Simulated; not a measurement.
# The cost of calculations on CaAs3

The system is a crystal of composition CaAs3. A relaxation of cell and atoms at the r²SCAN level (4 atoms, 4×4×4 k mesh) finished in 31 s, on 1 thread of a virtual AMD Turin (Zen 5). Every run below took under a minute.

Starting cell: 4 atoms, space group Pm-3m, edges of 4.490 Å, angles of 90°, 22.62 Å³ per atom. Relaxations of cell and atoms, computed with an electronic-structure code. Settings: a 4×4×4 k mesh; no spin polarisation.

| Method | Basis | Relaxed volume (Å³/atom) | Gap (eV) | Wall time | Hardware |
| --- | --- | --- | --- | --- | --- |
| PBE | PAW, 420 eV | 21.01 | none | 12 s | 1 thread, Intel Xeon Platinum 8259CL (Cascade Lake) |
| r²SCAN | PAW, 500 eV | 20.66 | none | 31 s | 1 thread, virtual AMD Turin (Zen 5) |

No cost ratio is given, since the runs differ in hardware and settings.

The r²SCAN run was launched with `dft run input.yaml --threads 1 --pin off --max-ram 3072MiB --backend cpu --events-out ev --progress --plain --runs-dir out`.

Each time is the wall time of a single run on a host shared with other jobs, which makes it rough. The program was a development build of December 2026, and later builds may differ in speed. The results hold for the settings shown, and need not be converged.
